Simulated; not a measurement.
How long does RPA@PBE take for GeCl2?

GeCl2 has 3 atoms, and is taken here with a charge of +1 and with spin multiplicity 4, which need not be its ground state. A run at the RPA@PBE/cc-pVDZ level (63 basis functions) took 23 s, on 1 thread of an Arm Neoverse V2. Every run below took under five minutes.

Neighbour distances: Ge–Cl 2.15 Å. Single points, run with an electronic-structure code. Settings: cc-pVDZ (63 functions); unrestricted. Each run used 1 thread of an Arm Neoverse V2.

Method   Energy (hartree)  Correlation energy (hartree)  Wall time  Notes
PBE      −2996.26252       –                             12 s
B97M-V   −2996.30865       –                             60 s
r²SCAN   −2996.87368       –                             72 s       also forces
HF       −2993.94930       –                             7.0 s
B3LYP    −2997.01041       –                             16 s
r²SCAN0  −2996.83775       –                             58 s
ωB97M-V  −2996.76510       –                             49 s       also forces
B2PLYP   −2996.22060       –                             29 s       24 frozen orbitals
MP2      −2994.25409       −0.30478                      18 s       19 frozen orbitals
RPA@PBE  −2994.45284       −0.57808                      23 s       24 frozen orbitals

No ratio to PBE is drawn for the higher levels, because of different settings or searches for a lower state.

The RPA@PBE run was launched with:
    dft run in.yaml --threads 1 --pin off --events-out ev --progress --plain --max-ram 2393MiB

Times are wall-clock times, each measured once on a shared host, where other jobs can slow it. The times of the program are those of a development build of December 2026. Unless noted, its times include a search for a lower state from other starts. Results belong to these settings; their convergence is not shown here.
